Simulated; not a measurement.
# InBPNH2: results and run times by method

InBPNH2 has 6 atoms, and is taken here as neutral and with spin multiplicity 1. A run at the r²SCAN-D4/def2-SVP level (82 basis functions) needed 1.8 s, on 2 threads of an AMD EPYC 7R43 (Zen 3). Every run below took under ten seconds.

Neighbour distances include: In–N 2.13 Å, P–N 1.59 Å, B–P 1.90 Å, B–N 1.57 Å. Single points, computed with an electronic-structure code. Each run used 2 threads of an AMD EPYC 7R43 (Zen 3).
- r²SCAN-D4 (def2-SVP, 82 functions; no search from other starts; core potential): 1.8 s; energy −612.10540 hartree, HOMO–LUMO gap 1.65 eV
- HF (STO-3G, 48 functions): 0.65 s; energy −6099.03232 hartree

No cost ratio is given, since the runs differ in settings.

The r²SCAN-D4/def2-SVP run was launched with `dft run input.yaml --threads 2 --pin off --max-ram 4350MiB --events-out events.jsonl --progress --plain --runs-dir runs`.

Each time is the wall time of a single run on a host shared with other jobs, which makes it rough. The program was a development build of December 2026, and later builds may differ in speed. Unless noted, its times include a search for a lower state from other starts. Results belong to these settings; their convergence is not shown here.
